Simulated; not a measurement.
# What PBE and CCSD(T) cost for CH5BOSi

CH5BOSi has 9 atoms, and is taken here as neutral and with spin multiplicity 1. A run at the CCSD(T)/def2-TZVPP level (205 basis functions) needed 65 s, on 2 threads of an Arm Neoverse V1.

Neighbour distances include: Si–O 1.94 Å, Si–C 1.71 Å, B–C 1.34 Å, Si–H 1.48 to 1.49 Å. Single points, computed with an electronic-structure code. Settings: def2-TZVPP (205 functions). Each run used 2 threads of an Arm Neoverse V1.

| Method | Energy (hartree) | Correlation energy (hartree) | HOMO–LUMO gap (eV) | Wall time | Notes |
| --- | --- | --- | --- | --- | --- |
| PBE-D4 | −430.33521 | – | – | 2.4 s |  |
| r²SCAN-D4 | −430.55321 | – | – | 4.7 s |  |
| B3LYP-D4 | −430.70070 | – | – | 2.7 s |  |
| PBE0-D4 | −430.37038 | – | 4.93 | 3.0 s |  |
| ωB97M-V | −430.57831 | – | – | 10 s |  |
| CCSD(T) | −429.92509 | −0.69263 | – | 65 s | 8 frozen orbitals |

With matching settings and hardware, r²SCAN-D4 took about 2.0 times as long as PBE-D4, ωB97M-V about 4.3 times and CCSD(T) about 28 times.

The CCSD(T) run was launched with `dft run in.yaml --threads 2 --pin off --events-out ev --progress --plain --max-ram 4352MiB`.

Each time is the wall time of a single run on a host shared with other jobs, which makes it rough. The times of the program are those of a development build of December 2026. Unless noted, its times include a search for a lower state from other starts. The results hold for the settings shown, and need not be converged.
